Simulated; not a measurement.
Timings for WZn16Sn15P32: PBEsol and HSE06

The system is a supercell of composition WZn16Sn15P32. A run at the HSE06 level (64 atoms, 1×1×1 shifted k mesh) finished in 29 s, on one NVIDIA GB200 GPU and 8 threads of an Arm Neoverse V2.

Cell: 64 atoms, edges of 11.244, 11.244 and 11.281 Å, angles of 90°, 22.28 Å³ per atom. Single point with forces, populations and analysis of states, computed with an electronic-structure code. Settings: plane waves to 420 eV with PAW; a 1×1×1 shifted k mesh; no spin polarisation; symmetry off. HSE06 took 29 s on one NVIDIA GB200 GPU and 8 threads of an Arm Neoverse V2. Result: gap 0.79 eV, largest force 0.400 eV/Å.

Starting cell: 64 atoms, edges of 11.244, 11.244 and 11.281 Å, angles of 90°, 22.28 Å³ per atom. Its atoms' positions may differ from those above. Relaxation of the atoms, run with an electronic-structure code. Further output: populations. Settings: plane waves to 420 eV with PAW; a 1×1×1 shifted k mesh; no spin polarisation; symmetry off. PBEsol took 4.9 s on one NVIDIA GB200 GPU and 8 threads of an Arm Neoverse V2. Result: gap 0.15 eV.

The HSE06 run was launched with:
    dft run in.yaml --threads 8 --pin off --max-ram 118750MiB --runs-dir r --events-out ev --progress --plain --backend cuda --devices 0, --max-vram 170GiB

Each time is the wall time of a single run on a shared host, where other jobs can slow it. Other jobs may have used the GPU too. The program was a development build of December 2026, and later builds may differ in speed. Gaps lie between the cell's highest filled and lowest empty level on the k mesh. The results hold for the settings shown, and need not be converged.
